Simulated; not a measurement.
# The cost of calculations on HfN2

HfN2 has 3 atoms, and is taken here as neutral and with spin multiplicity 3, which need not be its ground state. A run at the CCSDT(Q)/def2-SVP level (60 basis functions) finished in 11 s, on one NVIDIA H100 GPU and 2 threads of an AMD EPYC 7R13 (Zen 3). Every run below took under a minute.

Neighbour distances: Hf–N 2.01 Å, N–N 1.14 Å. Single points, computed with an electronic-structure code. Settings: def2-SVP (60 functions); unrestricted; core potential.

| Method | Energy (hartree) | Correlation energy (hartree) | Wall time | Hardware | Notes |
| --- | --- | --- | --- | --- | --- |
| BLYP | −157.30151 | – | 21 s | 1 thread, AMD EPYC 7R13 (Zen 3) |  |
| PBE | −157.23262 | – | 25 s | 1 thread, AMD EPYC 7R13 (Zen 3) |  |
| r²SCAN | −157.28171 | – | 38 s | 1 thread, AMD EPYC 7R13 (Zen 3) |  |
| HF | −156.19497 | – | 4.9 s | 1 thread, AMD EPYC 7R13 (Zen 3) |  |
| B3LYP | −157.34257 | – | 12 s | 1 thread, AMD EPYC 7R13 (Zen 3) |  |
| PBE0 | −157.18368 | – | 5.5 s | 1 thread, AMD EPYC 7R13 (Zen 3) |  |
| ωB97M-V | −157.20979 | – | 15 s | 1 thread, AMD EPYC 7R13 (Zen 3) |  |
| B2PLYP | −157.04654 | – | 7.0 s | 1 thread, AMD EPYC 7R13 (Zen 3) | 6 frozen orbitals |
| RPA@PBE | −156.75254 | −0.59891 | 18 s | 1 thread, AMD EPYC 7R13 (Zen 3) | 6 frozen orbitals |
| CCSD(T) | −156.59098 | −0.39601 | 35 s | 1 thread, AMD EPYC 7R13 (Zen 3) | 6 frozen orbitals |
| CCSDT(Q) | −156.59540 | −0.40043 | 11 s | 1 × NVIDIA H100 + 2 threads, AMD EPYC 7R13 (Zen 3) | 6 frozen orbitals |

No ratio to PBE is drawn for the higher levels, because of different hardware or searches for a lower state. ⟨S²⟩ of the unrestricted determinant reaches 2.44, against 2.00 for a pure spin state. CCSDT(Q) lies 4.42 millihartree below CCSD(T). The T1 diagnostic reaches 0.048, so coupled cluster is less dependable here than usual.

The CCSDT(Q) run was launched with `dft run in.yaml --threads 2 --pin off --events-out ev --progress --plain --max-ram 16896MiB --backend cuda --devices 0, --max-vram 18GiB`.

Times are wall-clock times, each measured once on a shared host, where other jobs can slow it. Other jobs may have used the GPU too. The program was a development build of December 2026, and later builds may differ in speed. Unless noted, its times include a search for a lower state from other starts. Results belong to these settings; their convergence is not shown here.
